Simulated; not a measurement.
# C7H15AlO: results and run times by method

C7H15AlO has 24 atoms, and is taken here as neutral and with spin multiplicity 1. A run at the RPA@HF/def2-SVPD level (307 basis functions) needed 19 s, on 4 threads of an Arm Neoverse V2. Every run below took under a minute.

Neighbour distances: Al–C 2.00 to 2.11 Å, C–O 1.14 Å, C–C 1.53 to 1.54 Å, C–H 1.11 to 1.12 Å. Single points, run with an electronic-structure code. Settings: no search from other starts. Each one ran with 4 threads of an Arm Neoverse V2.

| Method | Basis | Energy (hartree) | Correlation energy (hartree) | HOMO–LUMO gap (eV) | Wall time | Notes |
| --- | --- | --- | --- | --- | --- | --- |
| PBE-D4 | def2-TZVP (375 functions) | −592.97558 | – | 2.56 | 6.5 s | started from an earlier run |
| r²SCAN-D4 | def2-TZVP (375 functions) | −593.33010 | – | 2.87 | 12 s | started from an earlier run |
| HF | STO-3G (64 functions) | −583.48827 | – | 13.10 | 0.35 s |  |
| PBE0-D4 | def2-TZVP (375 functions) | −593.03657 | – | 4.62 | 11 s | started from an earlier run |
| PBE-QIDH | def2-TZVP (375 functions) | −592.86932 | – | – | 20 s | 13 frozen orbitals; started from an earlier run |
| MP2 | def2-TZVP (375 functions) | −592.20140 | −1.47817 | – | 14 s | 13 frozen orbitals; started from an earlier run |
| RPA@HF | def2-SVPD (307 functions) | −591.79360 | −1.52624 | – | 19 s | 13 frozen orbitals |

No ratio to PBE-D4/def2-TZVP is drawn for the higher levels, because of different settings or a start from an earlier run.

The RPA@HF/def2-SVPD run was launched with `dft run in.yaml --threads 4 --pin off --events-out ev --progress --plain --max-ram 6963MiB`.

Times are wall-clock times, each measured once on a shared host, where other jobs can slow it. The program was a development build of December 2026, and later builds may differ in speed. Results belong to these settings; their convergence is not shown here.
